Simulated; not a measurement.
# What PBEsol and HSE06 cost for Sn31CTe32

The system is a supercell of composition Sn31CTe32 with a charge of +2 per cell. A run at the HSE06 level (64 atoms, 1×1×1 shifted k mesh) took 64 s, on one NVIDIA GB200 GPU and 8 threads of an Arm Neoverse V2. Every run below took under five minutes.

Cell: 64 atoms, edges of 12.569 Å, angles of 90°, 31.03 Å³ per atom. Single point with forces, populations and analysis of states, computed with an electronic-structure code. Settings: plane waves to 420 eV with PAW; a 1×1×1 shifted k mesh; no spin polarisation; symmetry off. HSE06 took 64 s on one NVIDIA GB200 GPU and 8 threads of an Arm Neoverse V2. Result: largest force 0.336 eV/Å.

At one k point in this cell, the results of HSE06 may be off.

Starting cell: 64 atoms, edges of 12.569 Å, angles of 90°, 31.03 Å³ per atom. Its atoms' positions may differ from those above. Relaxation of the atoms, computed with an electronic-structure code. Further output: populations. Settings: plane waves to 420 eV with PAW; a 1×1×1 shifted k mesh; no spin polarisation; symmetry off. PBEsol took 19 s on one NVIDIA GB200 GPU and 8 threads of an Arm Neoverse V2. Result: gap 0.31 eV.

The HSE06 run was launched with `dft run in.yaml --threads 8 --pin off --max-ram 118750MiB --runs-dir r --events-out ev --progress --plain --backend cuda --devices 0, --max-vram 170GiB`.

Times are wall-clock times, each measured once on a shared host, where other jobs can slow it. Other jobs may have used the GPU too. The times of the program are those of a development build of December 2026. Gaps lie between the cell's highest filled and lowest empty level on the k mesh. The results hold for the settings shown, and need not be converged.
